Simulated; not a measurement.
# The cost of calculations on C2H2P

C2H2P (SMILES C1=C[P]1) has 5 atoms, and is taken here as neutral and with spin multiplicity 2. A run at the CCSD(T)/def2-TZVP level (111 basis functions) finished in 12 s, on 1 thread of an Arm Neoverse V2. Every run below took under a minute.

Neighbour distances: C–P 1.82 Å, C–C 1.31 Å, C–H 1.07 Å. Single points, run with an electronic-structure code. Settings: unrestricted. Hardware for each run: 1 thread of an Arm Neoverse V2.

| Method | Basis | Energy (hartree) | Wall time | Notes |
| --- | --- | --- | --- | --- |
| r²SCAN-D4 | def2-SVP (56 functions) | −418.42352 | 2.1 s | no search from other starts |
| HF | STO-3G (21 functions) | −412.75712 | 0.14 s |  |

No cost ratio is given, since the runs differ in settings. ⟨S²⟩ of the unrestricted determinant reaches 0.95, against 0.75 for a pure spin state.

Another geometry was used too. Neighbour distances: C–P 1.82 Å, C–C 1.31 Å, C–H 1.09 Å. Single point, computed with an electronic-structure code. Settings: def2-TZVP (111 functions); unrestricted. CCSD(T) (7 frozen orbitals) took 12 s on 1 thread of an Arm Neoverse V2. Result: energy −418.05998 hartree, correlation energy −0.47608 hartree.

Another geometry was used too. Neighbour distances: C–P 1.73 Å, C–C 1.35 Å, C–H 1.10 Å. Single point, computed with an electronic-structure code. Settings: def2-TZVPD (135 functions); unrestricted; no search from other starts. PBE0 took 7.5 s on 1 thread of an AMD EPYC (Zen 3). Result: energy −418.47104 hartree.

The CCSD(T)/def2-TZVP run was launched with `dft run input.yaml --threads 1 --pin off --max-ram 2610MiB --events-out events.jsonl --progress --plain --runs-dir runs`.

Times are wall-clock times, each measured once on a host shared with other jobs, which makes it rough. The times of the program are those of a development build of December 2026. Unless noted, its times include a search for a lower state from other starts. Results belong to these settings; their convergence is not shown here.
